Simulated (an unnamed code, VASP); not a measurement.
How long does HSE06 take for KZnI3?

The system is a crystal of composition KZnI3. A run at the HSE06 level (5 atoms, 2×2×2 k mesh) took 13 min in VASP, with 1 MPI rank on an AMD EPYC (Zen 5).

Cell: 5 atoms, space group Pm-3m, edges of 5.699 Å, angles of 90°, 37.02 Å³ per atom. Single points, run with VASP 6.6.1. Settings: no spin polarisation.

Method  Basis                      k mesh  Gap (eV)  Pressure (GPa)  Wall time  Hardware                                         Notes
PBE     PAW (I, K_sv, Zn), 520 eV  4×4×4   none      0.7             27 s       1 MPI rank, Intel Xeon 6975P-C (Granite Rapids)  also fields on a grid
r²SCAN  PAW (I, K_sv, Zn), 520 eV  4×4×4   none      0.0             94 s       1 MPI rank, Intel Xeon 6975P-C (Granite Rapids)  also fields on a grid
HSE06   PAW (I, K_sv, Zn), 400 eV  2×2×2   none      0.4             13 min     1 MPI rank, AMD EPYC (Zen 5)

No ratio to PBE is drawn for r²SCAN or HSE06, because of different hardware or settings or possibly different loads on the hosts. The times of r²SCAN and HSE06 include a first step with PBE, which took 25 s and 15 s.

Starting cell: 5 atoms, space group Pm-3m, edges of 5.621 Å, angles of 90°, 35.52 Å³ per atom. Relaxation of cell and atoms, computed with the unnamed code. Further output: fields on a grid. Settings: plane waves to 500 eV with PAW; a 4×4×4 k mesh; no spin polarisation; r²SCAN+rVV10. Result: relaxed volume 36.06 Å³/atom, no gap.

Each step of the HSE06 run was launched with:
    mpirun -np 1 vasp_std > vasp.out

Each time is the wall time of a single run on a host shared with other jobs, which makes it rough. The 2×2×2 mesh is coarse, and a denser one would cost more. Results belong to these settings; their convergence is not shown here.
